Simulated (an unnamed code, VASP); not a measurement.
# What PBE and r²SCAN cost for NaLiMg14O15

The system is a periodic cell of composition NaLiMg14O15. A run at the r²SCAN level (31 atoms, 5×3×3 k mesh) needed 77 s in the unnamed code, on 1 thread of an Intel Xeon 6975P-C (Granite Rapids). Every run below took under ten minutes.

Cell: 31 atoms, space group Pmm2, edges of 4.282, 8.624 and 8.532 Å, angles of 90°, 10.16 Å³ per atom. Single points with forces, stress, populations and field gradients, run with the unnamed code. Settings: a 5×3×3 k mesh; no spin polarisation. Hardware for each run: 1 thread of an Intel Xeon 6975P-C (Granite Rapids).

| Method | Basis | Gap (eV) | Pressure (GPa) | Largest force (eV/Å) | Wall time |
| --- | --- | --- | --- | --- | --- |
| PBE | PAW, 420 eV | 1.78 | −0.5 | 0.148 | 45 s |
| r²SCAN | PAW, 500 eV | 2.27 | −5.3 | 0.222 | 77 s |

No ratio is drawn from the two times, since the runs differ in settings.

The cell is the same as above. Single point with forces, stress and field gradients, computed with VASP 6.6.1. Settings: plane waves to 720 eV with PAW (Li_sv, Mg, Na_pv, O); a 5×3×3 k mesh; no spin polarisation. r²SCAN result: gap 2.23 eV, pressure −6.4 GPa, largest force 0.273 eV/Å.

The r²SCAN (unnamed code) run was launched with `dft run input.yaml --threads 1 --pin off --max-ram 2560MiB --backend cpu --events-out ev --progress --plain --runs-dir out`.

Each time is the wall time of a single run on a host shared with other jobs, which makes it rough. The times of the unnamed code are those of a development build of December 2026. Gaps are read on the k mesh, which can miss the band edges. The results hold for the settings shown, and need not be converged.
